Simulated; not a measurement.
# Timings for GeH5ClF2: PBE, CCSD(T) and more

GeH5ClF2 has 9 atoms, and is taken here as neutral and with spin multiplicity 1. A run at the CCSD(T)/def2-TZVPP level (222 basis functions) finished in 77 s, on 8 threads of an Arm Neoverse V2. Every run below took under five minutes.

Neighbour distances: Ge–Cl 2.59 Å, Ge–F 2.03 Å, Ge–H 1.53 to 1.54 Å, F–H 1.04 to 1.05 Å. No bond of normal length joins GeH4ClF and HF, which come within 1.25 Å. The geometry comes from a search for a transition state. Single points, run with an electronic-structure code. Hardware for each run: 8 threads of an Arm Neoverse V2.

| Method | Basis | Energy (hartree) | Correlation energy (hartree) | HOMO–LUMO gap (eV) | Wall time | Notes |
| --- | --- | --- | --- | --- | --- | --- |
| LDA | def2-TZVPP (222 functions) | −2734.06105 | – | – | 0.65 s |  |
| PBE-D4 | def2-TZVPP (222 functions) | −2739.31662 | – | – | 1.1 s |  |
| B97M-V | def2-TZVPP (222 functions) | −2739.42378 | – | – | 3.7 s |  |
| r²SCAN-D4 | def2-TZVPP (222 functions) | −2739.88841 | – | – | 2.0 s |  |
| HF | STO-3G (42 functions) | −2705.26853 | – | – | 0.10 s |  |
| B3LYP-D4 | def2-TZVPP (222 functions) | −2740.08659 | – | – | 1.4 s |  |
| PBE0-D4 | def2-TZVPP (222 functions) | −2739.40483 | – | 6.83 | 1.5 s |  |
| ωB97M-V | def2-TZVPP (222 functions) | −2739.79954 | – | – | 3.8 s |  |
| PBE-QIDH | def2-TZVPP (222 functions) | −2738.96773 | – | – | 2.5 s | 16 frozen orbitals |
| MP2 | def2-QZVPP (423 functions) | −2738.15939 | −1.35704 | – | 8.5 s | 16 frozen orbitals |
| RPA@PBE | def2-TZVPP (222 functions) | −2738.26172 | −1.59942 | – | 2.3 s | 16 frozen orbitals |
| CCSD(T) | def2-TZVPP (222 functions) | −2737.82121 | −1.08358 | – | 77 s | 16 frozen orbitals |

On like hardware and at like settings, PBE-QIDH/def2-TZVPP took about 2.3 times as long as PBE-D4/def2-TZVPP, RPA@PBE/def2-TZVPP about 2.2 times and CCSD(T)/def2-TZVPP about 73 times. No ratio to PBE-D4/def2-TZVPP is drawn for MP2/def2-QZVPP, since the runs differ in settings.

The CCSD(T)/def2-TZVPP run was launched with `dft run in.yaml --threads 8 --pin off --events-out ev --progress --plain --max-ram 19148MiB`.

Each time is the wall time of a single run on a shared host, where other jobs can slow it. The program was a development build of December 2026, and later builds may differ in speed. Unless noted, its times include a search for a lower state from other starts. The results hold for the settings shown, and need not be converged.
